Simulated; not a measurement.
The cost of calculations on C2H4O2

C2H4O2 (SMILES OC=CO) has 8 atoms, and is taken here as neutral and with spin multiplicity 1. A run at the CCSD(T)/def2-TZVP level (148 basis functions) needed 55 s, on 2 threads of an AMD EPYC (Zen 3).

Neighbour distances: C–O 1.37 Å, C–C 1.33 Å, O–H 0.96 Å, C–H 1.08 Å. Single points, run with an electronic-structure code. Each run used 2 threads of an AMD EPYC (Zen 3).

Method     Basis                    Energy (hartree)  HOMO–LUMO gap (eV)  Wall time  Notes
r²SCAN-D4  def2-SVP (76 functions)  −228.72308        5.34                2.2 s      no search from other starts
HF         STO-3G (24 functions)    −224.74284        –                   0.29 s

No cost ratio is given, since the runs differ in settings.

Another geometry was used too. Neighbour distances: C–O 1.36 to 1.39 Å, C–C 1.35 Å, O–H 0.97 to 0.98 Å, C–H 1.10 Å. Single point, computed with an electronic-structure code. Settings: def2-TZVP (148 functions). CCSD(T) (4 frozen orbitals) took 55 s on 2 threads of an AMD EPYC (Zen 3). Result: energy −228.68724 hartree, correlation energy −0.84484 hartree.

The CCSD(T)/def2-TZVP run was launched with:
    dft run input.yaml --threads 2 --pin off --max-ram 5220MiB --events-out events.jsonl --progress --plain --runs-dir runs

Times are wall-clock times, each measured once on a host shared with other jobs, which makes it rough. The times of the program are those of a development build of December 2026. Unless noted, its times include a search for a lower state from other starts. The results hold for the settings shown, and need not be converged.
